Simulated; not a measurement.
What PBE and PBE0 cost for C2H7FGe

C2H7FGe has 11 atoms, and is taken here with a charge of +1 and with spin multiplicity 2. A run at the PBE0-D4/def2-TZVP level (183 basis functions) needed 4.3 s, on 4 threads of an Intel Xeon Platinum 8259CL (Cascade Lake), building on an earlier run. Every run below took under ten seconds.

Neighbour distances: Ge–F 1.75 Å, Ge–C 1.94 Å, Ge–H 1.54 Å, C–H 1.10 Å. Single points, computed with an electronic-structure code. Settings: def2-TZVP (183 functions); unrestricted; no search from other starts; started from an earlier run. Hardware for each run: 4 threads of an Intel Xeon Platinum 8259CL (Cascade Lake).

Method     Energy (hartree)  Wall time
PBE-D4     −2256.49078       3.6 s
r²SCAN-D4  −2256.91174       6.0 s
PBE0-D4    −2256.54988       4.3 s

No ratio to PBE-D4 is drawn for r²SCAN-D4 or PBE0-D4, because of a start from an earlier run.

The PBE0-D4 run was launched with:
    dft run in.yaml --threads 4 --pin off --events-out ev --progress --plain --max-ram 3916MiB

Each time is the wall time of a single run on a shared host, where other jobs can slow it. The times of the program are those of a development build of December 2026. The results hold for the settings shown, and need not be converged.
